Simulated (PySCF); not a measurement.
# Timings for C6H11NO: PW91 and PBE0

C6H11NO (SMILES CN(C)C(=O)C1CC1) has 19 atoms, and is taken here as neutral and with spin multiplicity 1. An NMR calculation at the PBE0/pcSseg-1 level (191 basis functions) needed 30 s in PySCF, on 1 thread of an Arm Neoverse V1. Every run below took under five minutes.

Neighbour distances: C–O 1.22 Å, C–N 1.36 to 1.44 Å, C–C 1.49 to 1.51 Å, C–H 1.08 to 1.10 Å. NMR calculations, run with PySCF 2.14.0 (with in-house routines). Settings: density fitting. Each one ran with 1 thread of an Arm Neoverse V1.
- PW91 (ANO-RCC-VDZP, 167 functions): 2.3 min; mean C shielding 142.3 ppm, mean H shielding 29.54 ppm, HOMO–LUMO gap 4.89 eV
- PBE0 (pcSseg-1, 191 functions; also field gradients): 30 s; mean C shielding 140.7 ppm, mean H shielding 29.58 ppm, HOMO–LUMO gap 7.61 eV

No ratio is drawn from the two times, since the runs differ in settings.

Times are wall-clock times, each measured once on a host shared with other jobs, which makes it rough. The results hold for the settings shown, and need not be converged.
